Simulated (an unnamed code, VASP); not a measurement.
# AuAl2 at 5 levels of theory: results, times and hardware

The system is a crystal of composition AuAl2. A run at the HSE06 level (3 atoms, 4×4×4 k mesh) finished in 93 s in the unnamed code, on 2 threads of an Arm Neoverse V1.

Cell: 3 atoms, space group Fm-3m, edges of 4.243 Å, angles of 60°, 18.00 Å³ per atom. Single points with forces and stress, run with the unnamed code. Settings: no spin polarisation.

| Method | Basis | k mesh | Gap (eV) | Pressure (GPa) | Wall time | Hardware | Notes |
| --- | --- | --- | --- | --- | --- | --- | --- |
| PBE | PAW, 420 eV | 4×4×4 | none | 2.6 | 0.74 s | 1 thread, Arm Neoverse V2 |  |
| r²SCAN | PAW, 500 eV | 6×6×6 | none | 0.7 | 5.3 s | 1 thread, Arm Neoverse N1 |  |
| HSE06 | PAW, 420 eV | 4×4×4 | none | 0.2 | 93 s | 2 threads, Arm Neoverse V1 | also bands on a path and fields on a grid |
| r²SCAN50 | PAW, 500 eV | 4×4×4 | none | −3.0 | 44 s | 1 × NVIDIA H100 + 2 threads, AMD EPYC 7R13 (Zen 3) |  |
| r²SCANh | PAW, 500 eV | 4×4×4 | none | −0.7 | 82 s | 1 × NVIDIA H100 + 2 threads, AMD EPYC 7R13 (Zen 3) |  |

No ratio to PBE is drawn for the higher levels, since the runs differ in hardware and settings.

The starting cell is the same as above. Relaxations of cell and atoms, computed with VASP 6.6.1. Settings: plane waves to 600 eV with PAW (Al, Au); a 9×9×9 k mesh; no spin polarisation. Each one ran with 1 MPI rank on an Intel Xeon 6975P-C (Granite Rapids).

| Method | Relaxed volume (Å³/atom) | Gap (eV) |
| --- | --- | --- |
| PBE | 18.52 | none |
| r²SCAN | 18.04 | none |

The cell relaxes to 18.04 Å³ per atom with r²SCAN, against 18.52 with PBE.

The HSE06 run was launched with `dft run input.yaml --threads 2 --pin off --max-ram 5632MiB --backend cpu --events-out ev --progress --plain --runs-dir out`.

Each time is the wall time of a single run on a shared host, where other jobs can slow it. Other jobs may have used the GPU too. The times of the unnamed code are those of a development build of December 2026. The 4×4×4 mesh is coarse, and a denser one would cost more. The results hold for the settings shown, and need not be converged.
